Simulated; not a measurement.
# What PBE and r²SCAN cost for Mo2Al3

The system is a crystal of composition Mo2Al3. A run at the r²SCAN level (5 atoms, 14×14×14 k mesh) finished in 16 s, on 1 thread of an AMD EPYC 9R45 (Zen 5). Every run below took under five minutes.

Cell: 5 atoms, space group I4/mmm, edges of 7.403 Å, angles of 154.1°, 154.1° and 37°, 15.50 Å³ per atom. Single points with forces and stress, computed with an electronic-structure code. Settings: a 14×14×14 k mesh; no spin polarisation. Each run used 1 thread of an AMD EPYC 9R45 (Zen 5).

| Method | Basis | Gap (eV) | Pressure (GPa) | Largest force (eV/Å) | Wall time | Notes |
| --- | --- | --- | --- | --- | --- | --- |
| PBE | PAW, 420 eV | none | 0.0 | 0.002 | 77 s | also bands on a path, DOS, Bader charges, populations and fields on a grid |
| r²SCAN | PAW, 500 eV | none | −2.6 | 0.121 | 16 s |  |

No ratio is drawn from the two times, since the runs differ in settings.

The r²SCAN run was launched with `dft run input.yaml --threads 1 --pin off --max-ram 2560MiB --backend cpu --events-out ev --progress --plain --runs-dir out`.

Each time is the wall time of a single run on a host shared with other jobs, which makes it rough. The program was a development build of December 2026, and later builds may differ in speed. The results hold for the settings shown, and need not be converged.
